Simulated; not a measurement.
Timings for Si2H6O2: r²SCAN and PBE-QIDH

Si2H6O2 (SMILES O[SiH](O)[SiH3]) has 10 atoms, and is taken here as neutral and with spin multiplicity 3, which need not be its ground state. A run at the PBE-QIDH/def2-TZVPD level (220 basis functions) finished in 24 s, on 2 threads of an AMD EPYC 7R13 (Zen 3).

Neighbour distances: Si–Si 2.34 Å, Si–O 1.65 Å, Si–H 1.49 Å, O–H 0.96 Å. Single point, computed with an electronic-structure code. Settings: def2-TZVPD (220 functions); unrestricted. PBE-QIDH (12 frozen orbitals) took 24 s on 2 threads of an AMD EPYC 7R13 (Zen 3). Result: energy −732.40181 hartree.

Another geometry was used too. Neighbour distances: Si–Si 2.29 Å, Si–O 1.64 Å, Si–H 1.46 to 1.47 Å, O–H 0.95 Å. Single point, run with an electronic-structure code. Settings: def2-SVP (94 functions); unrestricted; no search from other starts. r²SCAN-D4 took 5.4 s on 1 thread of an Arm Neoverse V2. Result: energy −732.46680 hartree.

The PBE-QIDH/def2-TZVPD run was launched with:
    dft run in.yaml --threads 2 --pin off --events-out ev --progress --plain --max-ram 22528MiB --backend cpu

Each time is the wall time of a single run on a shared host, where other jobs can slow it. The times of the program are those of a development build of December 2026. Unless noted, its times include a search for a lower state from other starts. Results belong to these settings; their convergence is not shown here.
